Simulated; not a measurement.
# How long does CCSD(T) take for B2H3OF?

B2H3OF has 7 atoms, and is taken here as neutral and with spin multiplicity 1. A run at the CCSD(T)/def2-TZVPP level (166 basis functions) needed 16 s, on 2 threads of an AMD EPYC 9R45 (Zen 5). Every run below took under a minute.

Neighbour distances include: B–F 1.30 Å, B–O 1.60 Å, B–B 1.52 Å, O–H 0.96 Å. Single points, run with an electronic-structure code. Settings: def2-TZVPP (166 functions). Hardware for each run: 2 threads of an AMD EPYC 9R45 (Zen 5).

| Method | Energy (hartree) | Correlation energy (hartree) | HOMO–LUMO gap (eV) | Wall time | Notes |
| --- | --- | --- | --- | --- | --- |
| PBE-D4 | −226.34258 | – | – | 0.95 s |  |
| r²SCAN-D4 | −226.48279 | – | – | 1.4 s |  |
| B3LYP-D4 | −226.61644 | – | – | 1.0 s |  |
| PBE0-D4 | −226.35143 | – | 2.88 | 1.0 s |  |
| ωB97M-V | −226.52512 | – | – | 2.7 s |  |
| CCSD(T) | −226.18241 | −0.74325 | – | 16 s | 4 frozen orbitals |

On like hardware and at like settings, ωB97M-V took about 1.9 times as long as r²SCAN-D4, and CCSD(T) about 11 times.

The CCSD(T) run was launched with `dft run in.yaml --threads 2 --pin off --events-out ev --progress --plain --max-ram 4352MiB`.

Times are wall-clock times, each measured once on a shared host, where other jobs can slow it. The times of the program are those of a development build of December 2026. Unless noted, its times include a search for a lower state from other starts. Results belong to these settings; their convergence is not shown here.
